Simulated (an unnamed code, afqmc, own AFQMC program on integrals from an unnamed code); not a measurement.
# CH3Si: results and run times by method

CH3Si has 5 atoms, and is taken here as neutral and with spin multiplicity 2. A run at the CCSDT(Q)/cc-pVTZ level (106 basis functions) took 56 s in the unnamed code, on one NVIDIA H100 GPU and 2 threads of an AMD EPYC 7R13 (Zen 3).

Neighbour distances: Si–C 1.89 Å, Si–H 1.49 Å. The geometry need not be a minimum. Single points, computed with the unnamed code.

| Method | Basis | Energy (hartree) | Correlation energy (hartree) | Wall time | Hardware | Notes |
| --- | --- | --- | --- | --- | --- | --- |
| PBE | cc-pVTZ (106 functions) | −328.98620 | – | 4.3 s | 1 × NVIDIA H100 + 2 threads, AMD EPYC 7R13 (Zen 3) | unrestricted |
| r²SCAN | cc-pVTZ (106 functions) | −329.15025 | – | 15 s | 1 × NVIDIA H100 + 2 threads, AMD EPYC 7R13 (Zen 3) | unrestricted |
| HF | cc-pVTZ (106 functions) | −328.40079 | – | 7.0 s | 1 thread, AMD EPYC 7R13 (Zen 3) | unrestricted |
| B3LYP | cc-pVTZ (106 functions) | −329.22786 | – | 3.8 s | 1 × NVIDIA H100 + 2 threads, AMD EPYC 7R13 (Zen 3) | unrestricted |
| PBE0 | cc-pVTZ (106 functions) | −329.02401 | – | 16 s | 1 × NVIDIA H100 + 2 threads, AMD EPYC 7R13 (Zen 3) | unrestricted |
| ωB97M-V | cc-pVTZ (106 functions) | −329.15086 | – | 13 s | 1 × NVIDIA H100 + 2 threads, AMD EPYC 7R13 (Zen 3) | unrestricted |
| B2PLYP | cc-pVTZ (106 functions) | −329.03906 | – | 2.4 s | 1 × NVIDIA H100 + 2 threads, AMD EPYC 7R13 (Zen 3) | 6 frozen orbitals; unrestricted |
| MP2 | cc-pVDZ (47 functions) | −328.54734 | −0.18866 | 0.78 s | 1 thread, Arm Neoverse V1 | no frozen orbitals; restricted open-shell |
| RPA@PBE | cc-pVTZ (106 functions) | −328.83018 | −0.46315 | 17 s | 1 × NVIDIA H100 + 2 threads, AMD EPYC 7R13 (Zen 3) | 6 frozen orbitals; unrestricted |
| SC-NEVPT2(3,3) | cc-pVTZ (106 functions) | −328.61146 | – | 2.4 s | 1 × NVIDIA H100 + 2 threads, AMD EPYC 7R13 (Zen 3) | frozen core; restricted open-shell |
| CCSD(T) | cc-pVTZ (106 functions) | −328.66307 | −0.26227 | 45 s | 1 × NVIDIA H100 + 2 threads, AMD EPYC 7R13 (Zen 3) | 6 frozen orbitals; unrestricted |
| CCSD(T) | def2-QZVPP (217 functions) | −328.68687 | −0.27602 | 27 s | 1 × NVIDIA H100 + 1 thread, AMD EPYC 7R13 (Zen 3) | 6 frozen orbitals; unrestricted |
| CCSDT(Q) | cc-pVTZ (106 functions) | −328.66539 | −0.28165 | 56 s | 1 × NVIDIA H100 + 2 threads, AMD EPYC 7R13 (Zen 3) | 6 frozen orbitals; restricted open-shell |

No ratio to PBE/cc-pVTZ is drawn for the higher levels, because of different hardware or settings or searches for a lower state. ⟨S²⟩ of the unrestricted determinant reaches 1.42, against 0.75 for a pure spin state. The T1 diagnostic reaches 0.059, so coupled cluster is less dependable here than usual.

The geometry is the same as above. Single points, run with afqmc (an in-house AFQMC program). Settings: unrestricted; 11 correlated electrons; integrals made beforehand.

| Method | Basis | Energy (hartree) | Hardware | Notes |
| --- | --- | --- | --- | --- |
| AFQMC/HF | cc-pVDZ (47 functions) | −328.58969 | 1 thread, Arm Neoverse V2 | phaseless, with the HF trial state; statistical error 1.20 millihartree |
| AFQMC/HF | cc-pVTZ (106 functions) | −328.65865 | 1 × NVIDIA H100 + 2 threads, AMD EPYC 7R13 (Zen 3) | phaseless, with the HF trial state; statistical error 1.00 millihartree |

Another geometry was used too. Neighbour distances: Si–C 1.88 Å, Si–H 1.43 to 1.59 Å. The geometry need not be a minimum. Single points, computed with the unnamed code. Each one ran with 1 thread of an Arm Neoverse V1.

| Method | Basis | Energy (hartree) | Wall time | Notes |
| --- | --- | --- | --- | --- |
| PBE | cc-pVDZ (47 functions) | −328.95626 | 4.0 s | unrestricted |
| full CI | STO-3G (17 functions) | −324.63606 | 2.9 s | 6 frozen orbitals; restricted open-shell |

No cost ratio is given, since the runs differ in settings. ⟨S²⟩ of the unrestricted determinant reaches 1.10, against 0.75 for a pure spin state.

The CCSDT(Q)/cc-pVTZ run was launched with `dft run in.yaml --threads 2 --pin off --events-out ev --progress --plain --max-ram 15360MiB --backend cuda --devices 0, --max-vram 18GiB`.

Each time is the wall time of a single run on a shared host, where other jobs can slow it. Other jobs may have used the GPU too. The times of the unnamed code are those of a development build of December 2026. Unless noted, its times include a search for a lower state from other starts. The results hold for the settings shown, and need not be converged.
